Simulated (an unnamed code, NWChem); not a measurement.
# How long does B3LYP take for BSiH6O2F?

BSiH6O2F has 11 atoms, and is taken here as neutral and with spin multiplicity 1. A geometry optimisation at the B3LYP-D4/def2-SVP level (104 basis functions) needed 46 s in the unnamed code, on 2 threads of an Arm Neoverse V1.

Neighbour distances at the start include: Si–O 1.68 Å, B–F 1.33 Å, B–O 1.38 Å, Si–H 1.48 to 1.49 Å. No bond of normal length joins BH2OF and SiH4O, which come within 2.21 Å. Geometry optimisation, run with the unnamed code. Settings: def2-SVP (104 functions). B3LYP-D4 took 46 s on 2 threads of an Arm Neoverse V1. Result: energy −568.11156 hartree, dipole 2.12 D.

Another geometry was used too. Neighbour distances include: Si–O 1.65 Å, B–F 1.33 Å, B–O 1.34 Å, Si–H 1.48 to 1.49 Å. No bond of normal length joins BH2OF and SiH4O, which come within 2.33 Å. Single point, computed with NWChem 7.3.0. Settings: 6-31+G* (106 functions), SVWN5. Result: energy −565.15005 hartree, dipole 2.08 D.

The B3LYP-D4/def2-SVP run was launched with `dft run input.yaml --threads 2 --pin off --max-ram 3072MiB --backend cpu --events-out ev --progress --plain --runs-dir out`.

Each time is the wall time of a single run on a shared host, where other jobs can slow it. The unnamed code was a development build of December 2026, and later builds may differ in speed. Unless noted, its times include a search for a lower state from other starts. Results belong to these settings; their convergence is not shown here.
